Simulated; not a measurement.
# How long does CCSD(T) take for CBFN?

CBFN (SMILES [C-]#[N+][B+]F) has 4 atoms, and is taken here with a charge of +1 and with spin multiplicity 3, which need not be its ground state. A run at the CCSD(T)/def2-TZVPP level (124 basis functions) finished in 1.9 min, on 1 thread of an Intel Xeon at 2.5 GHz (Skylake/Cascade Lake). Every run below took under five minutes.

Neighbour distances: B–F 1.26 Å, C–N 1.18 Å, B–N 1.43 Å. Single point, computed with an electronic-structure code. Settings: def2-TZVPP (124 functions); unrestricted. CCSD(T) (4 frozen orbitals) took 1.9 min on 1 thread of an Intel Xeon at 2.5 GHz (Skylake/Cascade Lake). Result: energy −216.75026 hartree, correlation energy −0.62208 hartree.

⟨S²⟩ of the unrestricted determinant reaches 2.37, against 2.00 for a pure spin state.

Another geometry was used too. Neighbour distances: B–F 1.24 Å, C–N 1.22 Å, B–N 1.32 Å. Single point, computed with an electronic-structure code. Settings: def2-TZVPD (151 functions); unrestricted. PBE0 took 9.6 s on 1 thread of an Intel Xeon at 2.5 GHz (Skylake/Cascade Lake). Result: energy −216.91744 hartree.

The CCSD(T)/def2-TZVPP run was launched with `dft run input.yaml --threads 1 --pin off --max-ram 2610MiB --events-out events.jsonl --progress --plain --runs-dir runs`.

Times are wall-clock times, each measured once on a shared host, where other jobs can slow it. The program was a development build of December 2026, and later builds may differ in speed. Unless noted, its times include a search for a lower state from other starts. The results hold for the settings shown, and need not be converged.
